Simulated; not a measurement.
# Timings for CH8B2Sn: PBE0, CCSD(T) and more

CH8B2Sn has 12 atoms, and is taken here as neutral and with spin multiplicity 1. A run at the CCSD(T)/def2-SVP level (108 basis functions) finished in 12 s, on 2 threads of an Arm Neoverse V1.

Neighbour distances include: B–Sn 2.33 to 2.76 Å, B–C 1.55 Å, B–B 1.52 Å, Sn–H 1.73 to 1.74 Å. Single points, run with an electronic-structure code. Settings: core potential. Hardware for each run: 2 threads of an Arm Neoverse V1.

| Method | Basis | Energy (hartree) | Correlation energy (hartree) | HOMO–LUMO gap (eV) | Dipole (D) | Wall time | Notes |
| --- | --- | --- | --- | --- | --- | --- | --- |
| PBE0 | def2-TZVPD (239 functions) | −306.76228 | – | 6.04 | 1.88 | 9.9 s | also forces |
| MP2 | def2-TZVPP (255 functions) | −305.93608 | −0.74033 | – | – | 6.9 s | 7 frozen orbitals |
| CCSD(T) | def2-SVP (108 functions) | −305.61844 | −0.53064 | – | – | 12 s | 7 frozen orbitals |

No ratio to PBE0/def2-TZVPD is drawn for MP2/def2-TZVPP or CCSD(T)/def2-SVP, since the runs differ in settings.

The CCSD(T)/def2-SVP run was launched with `dft run input.yaml --threads 2 --pin off --max-ram 4350MiB --events-out events.jsonl --progress --plain --runs-dir runs`.

Each time is the wall time of a single run on a shared host, where other jobs can slow it. The times of the program are those of a development build of December 2026. Unless noted, its times include a search for a lower state from other starts. The results hold for the settings shown, and need not be converged.
